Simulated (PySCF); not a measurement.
The cost of calculations on C7H12BN

C7H12BN (SMILES C[NH2+][BH2-]c1ccccc1) has 21 atoms, and is taken here as neutral and with spin multiplicity 1. An NMR calculation at the PBE0/pcSseg-1 level (213 basis functions) finished in 89 s in PySCF, on 1 thread of an Arm Neoverse N1.

Neighbour distances include: C–N 1.47 Å, B–N 1.64 Å, C–C 1.39 to 1.41 Å, B–C 1.61 Å. NMR calculations, run with PySCF 2.14.0 (with in-house routines). Settings: pcSseg-1 (213 functions); density fitting. Each one ran with 1 thread of an Arm Neoverse N1.

Method     Mean C shielding (ppm)  Mean H shielding (ppm)  HOMO–LUMO gap (eV)  Wall time  Notes
CAM-B3LYP  55.3                    26.81                   8.83                97 s
PBE0       60.5                    26.71                   6.65                89 s       also field gradients and fields on a grid

No ratio is drawn from the two times, since the runs differ in settings.

Each time is the wall time of a single run on a shared host, where other jobs can slow it. Results belong to these settings; their convergence is not shown here.
